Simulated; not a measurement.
What PBE and CCSD(T) cost for C4H8Ge

C4H8Ge (SMILES [CH3][GeH2][C]1=CC1) has 13 atoms, and is taken here as neutral and with spin multiplicity 1. A run at the CCSD(T)/def2-TZVPP level (284 basis functions) needed 4.3 s, on one NVIDIA H100 GPU and 2 threads of an AMD EPYC 7R13 (Zen 3). Every run below took under ten seconds.

Neighbour distances: Ge–C 1.92 to 1.95 Å, C–C 1.30 to 1.52 Å, Ge–H 1.54 Å, C–H 1.08 to 1.09 Å. Single points, computed with an electronic-structure code. Each run used one NVIDIA H100 GPU and 2 threads of an AMD EPYC 7R13 (Zen 3).

Method     Basis                       Energy (hartree)  Correlation energy (hartree)  HOMO–LUMO gap (eV)  Dipole (D)  Wall time  Notes
PBE-D4     def2-TZVPP (284 functions)  −2233.68200       –                             4.64                1.02        3.3 s      also forces
r²SCAN-D4  def2-TZVPP (284 functions)  −2234.10270       –                             5.02                1.04        2.2 s      also forces
B3LYP-D4   def2-TZVPP (284 functions)  −2234.27809       –                             6.30                1.00        1.9 s      also forces
PBE0-D4    def2-TZVPP (284 functions)  −2233.75933       –                             6.74                –           1.4 s
ωB97X-V    def2-TZVPP (284 functions)  −2233.97536       –                             11.22               –           2.4 s
B2PLYP     def2-TZVPP (284 functions)  −2233.69017       –                             –                   –           2.0 s      13 frozen orbitals
MP2        def2-QZVPP (557 functions)  −2232.73557       −1.22556                      –                   –           6.5 s      13 frozen orbitals
CCSD(T)    def2-TZVPP (284 functions)  −2232.46267       −1.00124                      –                   –           4.3 s      13 frozen orbitals

No ratio to PBE-D4/def2-TZVPP is drawn for the higher levels, because of different settings or a GPU on a shared host.

The CCSD(T)/def2-TZVPP run was launched with:
    dft run in.yaml --threads 2 --pin off --events-out ev --progress --plain --max-ram 22528MiB --backend cuda --devices 0, --max-vram 18GiB

Each time is the wall time of a single run on a host shared with other jobs, which makes it rough. Other jobs may have used the GPU too. The times of the program are those of a development build of December 2026. Unless noted, its times include a search for a lower state from other starts. The results hold for the settings shown, and need not be converged.
